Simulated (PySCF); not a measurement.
The cost of calculations on C4H12NO3P

C4H12NO3P (SMILES C[NH+](C)CCP(=O)([O-])O) has 21 atoms, and is taken here as neutral and with spin multiplicity 1. An NMR calculation at the B3LYP/pcSseg-1 level (220 basis functions) finished in 58 s in PySCF, on 1 thread of an Intel Xeon at 2.3 GHz. Every run below took under five minutes.

Neighbour distances include: P–O 1.49 to 1.63 Å, C–P 1.89 Å, C–N 1.47 to 1.50 Å, C–C 1.51 Å. NMR calculations, computed with PySCF 2.14.0 (with in-house routines). Settings: pcSseg-1 (220 functions); density fitting. Each run used 1 thread of an Intel Xeon at 2.3 GHz.

Method  Mean C shielding (ppm)  Mean H shielding (ppm)  HOMO–LUMO gap (eV)  Wall time
PBE     137.2                   28.01                   3.54                96 s
B3LYP   136.7                   28.28                   5.34                58 s
PBE0    143.0                   28.19                   6.00                61 s

On like hardware and at like settings, PBE0 took about 0.63 times as long as PBE. A ratio under one can come from fewer iterations or a quieter host.

Times are wall-clock times, each measured once on a host shared with other jobs, which makes it rough. Results belong to these settings; their convergence is not shown here.
